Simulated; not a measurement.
# How long does r²SCAN take for CH4MgSi?

CH4MgSi has 7 atoms, and is taken here as neutral and with spin multiplicity 1. A run at the r²SCAN-D4/def2-SVP level (70 basis functions) needed 1.6 s, on 2 threads of an Intel Xeon at 2.5 GHz (Skylake/Cascade Lake). Every run below took under ten seconds.

Neighbour distances: Mg–Si 2.43 Å, Si–C 1.80 Å, Si–H 1.50 to 1.54 Å, C–H 1.09 to 1.10 Å. Single points, computed with an electronic-structure code. Each one ran with 2 threads of an Intel Xeon at 2.5 GHz (Skylake/Cascade Lake).

| Method | Basis | Energy (hartree) | Wall time | Notes |
| --- | --- | --- | --- | --- |
| r²SCAN-D4 | def2-SVP (70 functions) | −529.68765 | 1.6 s | no search from other starts |
| HF | STO-3G (27 functions) | −522.21398 | 0.22 s |  |

No cost ratio is given, since the runs differ in settings.

The r²SCAN-D4/def2-SVP run was launched with `dft run input.yaml --threads 2 --pin off --max-ram 4350MiB --events-out events.jsonl --progress --plain --runs-dir runs`.

Each time is the wall time of a single run on a shared host, where other jobs can slow it. The program was a development build of December 2026, and later builds may differ in speed. Unless noted, its times include a search for a lower state from other starts. The results hold for the settings shown, and need not be converged.
